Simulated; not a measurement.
# The cost of calculations on B2H2S2F4

B2H2S2F4 (SMILES F[B-]1(F)[SH+][B-](F)(F)[SH+]1) has 10 atoms, and is taken here as neutral and with spin multiplicity 3, which need not be its ground state. A run at the PBE0/def2-SVPD level (202 basis functions) finished in 61 s, on 2 threads of an Arm Neoverse V2.

Neighbour distances: B–S 2.02 Å, B–F 1.34 Å, S–H 1.35 Å. Single point, run with an electronic-structure code. Settings: def2-SVPD (202 functions); unrestricted. PBE0 took 61 s on 2 threads of an Arm Neoverse V2. Result: energy −1245.44923 hartree.

Another geometry was used too. Neighbour distances: B–S 2.04 Å, B–F 1.33 Å, S–H 1.33 Å. Single point, computed with an electronic-structure code. Settings: def2-SVP (130 functions); unrestricted; no search from other starts. r²SCAN-D4 took 8.4 s on 2 threads of an Arm Neoverse V2. Result: energy −1245.88345 hartree.

The PBE0/def2-SVPD run was launched with `dft run input.yaml --threads 2 --pin off --max-ram 6090MiB --events-out events.jsonl --progress --plain --runs-dir runs`.

Each time is the wall time of a single run on a host shared with other jobs, which makes it rough. The program was a development build of December 2026, and later builds may differ in speed. Unless noted, its times include a search for a lower state from other starts. Results belong to these settings; their convergence is not shown here.
